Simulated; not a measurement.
Timings for Li8S4: PBE, CCSD(T) and more

Li8S4 has 12 atoms, and is taken here with a charge of +1 and with spin multiplicity 2. A run at the CCSD(T)/def2-SVP level (144 basis functions) finished in 2.2 min, on 4 threads of an Intel Xeon Platinum 8259CL (Cascade Lake), building on an earlier run.

Neighbour distances: Li–S 2.29 to 2.51 Å, Li–Li 2.27 to 2.66 Å. Single points, run with an electronic-structure code. Settings: unrestricted; no search from other starts. Each one ran with 4 threads of an Intel Xeon Platinum 8259CL (Cascade Lake).

Method     Basis                      Energy (hartree)  Correlation energy (hartree)  Wall time  Notes
PBE-D4     def2-TZVP (260 functions)  −1652.49215       –                             15 s       started from an earlier run
r²SCAN-D4  def2-TZVP (260 functions)  −1653.21513       –                             28 s       started from an earlier run
PBE0-D4    def2-TZVP (260 functions)  −1652.64642       –                             70 s
CCSD(T)    def2-SVP (144 functions)   −1650.23512       −0.65477                      2.2 min    20 frozen orbitals; started from an earlier run

No ratio to PBE-D4/def2-TZVP is drawn for r²SCAN-D4/def2-TZVP, PBE0-D4/def2-TZVP or CCSD(T)/def2-SVP, because of different settings or a start from an earlier run.

The CCSD(T)/def2-SVP run was launched with:
    dft run in.yaml --threads 4 --pin off --events-out ev --progress --plain --max-ram 8704MiB

Times are wall-clock times, each measured once on a shared host, where other jobs can slow it. The program was a development build of December 2026, and later builds may differ in speed. The results hold for the settings shown, and need not be converged.
